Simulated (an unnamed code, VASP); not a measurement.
# AuTlS at 2 levels of theory: results, times and hardware

The system is a crystal of composition AuTlS. A relaxation of cell and atoms at the r²SCAN+rVV10 level (6 atoms, 6×4×4 k mesh) needed 5.5 min in the unnamed code, on 2 threads of an AMD EPYC 7R13 (Zen 3).

Starting cell: 6 atoms, space group Pmmn, edges of 4.793, 5.897 and 5.194 Å, angles of 90°, 24.47 Å³ per atom. Relaxation of cell and atoms, run with the unnamed code. Settings: plane waves to 500 eV with PAW; a 6×4×4 k mesh; no spin polarisation. r²SCAN+rVV10 took 5.5 min on 2 threads of an AMD EPYC 7R13 (Zen 3). Result: relaxed volume 26.84 Å³/atom, gap 0.05 eV.

Another cell: 12 atoms, space group P2_1/m, edges of 11.050, 6.093 and 4.408 Å, angles of 103.6°, 90° and 90°, 24.03 Å³ per atom. Single point with forces, stress and fields on a grid, run with VASP 6.6.1. Settings: plane waves to 500 eV with PAW (Au, S, Tl_d); a 2×4×4 k mesh; no spin polarisation; PBEsol, with 1 MPI rank on an AMD EPYC (Zen 5). Result: gap 0.98 eV, pressure −0.1 GPa, largest force 0.007 eV/Å.

The r²SCAN+rVV10 run was launched with `dft run input.yaml --threads 2 --pin off --max-ram 29491MiB --backend cpu --events-out ev --progress --plain --runs-dir out`.

Each time is the wall time of a single run on a host shared with other jobs, which makes it rough. The unnamed code was a development build of December 2026, and later builds may differ in speed. Gaps are read on the k mesh, which can miss the band edges. Results belong to these settings; their convergence is not shown here.
